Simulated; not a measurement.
# The cost of calculations on C5H4BrN

C5H4BrN (SMILES Brc1ccccn1) has 11 atoms, and is taken here as neutral and with spin multiplicity 1. A run at the CCSD(T)/def2-SVP level (136 basis functions) took 91 s, on 2 threads of an AMD EPYC (Zen 3). Every run below took under five minutes.

Neighbour distances: C–Br 1.92 Å, C–N 1.32 to 1.34 Å, C–C 1.39 to 1.40 Å, C–H 1.09 to 1.10 Å. Single points, computed with an electronic-structure code. Hardware for each run: 2 threads of an AMD EPYC (Zen 3).
- PBE0 (def2-SVPD, 193 functions; also forces): 35 s; energy −2820.77709 hartree, HOMO–LUMO gap 6.17 eV, dipole 3.45 D
- MP2 (def2-TZVPP, 290 functions; 15 frozen orbitals): 35 s; energy −2819.86812 hartree, correlation energy −1.25451 hartree
- CCSD(T) (def2-SVP, 136 functions; 15 frozen orbitals): 91 s; energy −2819.13123 hartree, correlation energy −1.10669 hartree

No ratio to PBE0/def2-SVPD is drawn for MP2/def2-TZVPP or CCSD(T)/def2-SVP, since the runs differ in settings.

Neighbour distances at the start: C–Br 1.92 Å, C–N 1.32 to 1.34 Å, C–C 1.40 to 1.41 Å, C–H 1.10 Å. Geometry optimisations, run with an electronic-structure code.
- PBE-D4 (def2-SVP, 136 functions): 12 s on 4 threads of an Arm Neoverse V1; energy −2820.67159 hartree, dipole 3.06 D
- HF (def2-SVP, 136 functions): 12 s on 4 threads of an Arm Neoverse V1; energy −2818.02618 hartree, dipole 3.57 D
- PBE0-D4 (def2-TZVPP, 290 functions): 43 s on 4 threads of an Arm Neoverse V2; energy −2821.35151 hartree, dipole 3.35 D

No ratio to PBE-D4/def2-SVP is drawn for PBE0-D4/def2-TZVPP, since the runs differ in hardware and settings.

The CCSD(T)/def2-SVP run was launched with `dft run input.yaml --threads 2 --pin off --max-ram 5220MiB --events-out events.jsonl --progress --plain --runs-dir runs`.

Times are wall-clock times, each measured once on a shared host, where other jobs can slow it. The program was a development build of December 2026, and later builds may differ in speed. Unless noted, its times include a search for a lower state from other starts. Results belong to these settings; their convergence is not shown here.
